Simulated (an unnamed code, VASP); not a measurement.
ZnH at 2 levels of theory: results, times and hardware

The system is a crystal of composition ZnH. A run at the r²SCAN level (2 atoms, 13×13×13 k mesh) took 69 s in VASP, with 1 MPI rank on an AMD EPYC 7R13 (Zen 3).

Starting cell: 2 atoms, space group Fm-3m, edges of 2.777 Å, angles of 60°, 7.57 Å³ per atom. Relaxation of cell and atoms, run with the unnamed code. Settings: plane waves to 420 eV with PAW; an 8×8×8 k mesh; no spin polarisation; PBE. Result: relaxed volume 9.90 Å³/atom, no gap.

Another cell: 2 atoms, space group Fm-3m, edges of 3.172 Å, angles of 60°, 11.28 Å³ per atom. Single point, computed with VASP 6.6.1. Settings: plane waves to 550 eV with PAW (H, Zn); a 13×13×13 k mesh; no spin polarisation. r²SCAN took 69 s with 1 MPI rank on an AMD EPYC 7R13 (Zen 3). Result: no gap, pressure −7.9 GPa.

The time of r²SCAN includes a first step with PBE, which took 13 s.

Each step of the r²SCAN run was launched with:
    mpirun -np 1 vasp_std > vasp.out

Times are wall-clock times, each measured once on a host shared with other jobs, which makes it rough. The results hold for the settings shown, and need not be converged.
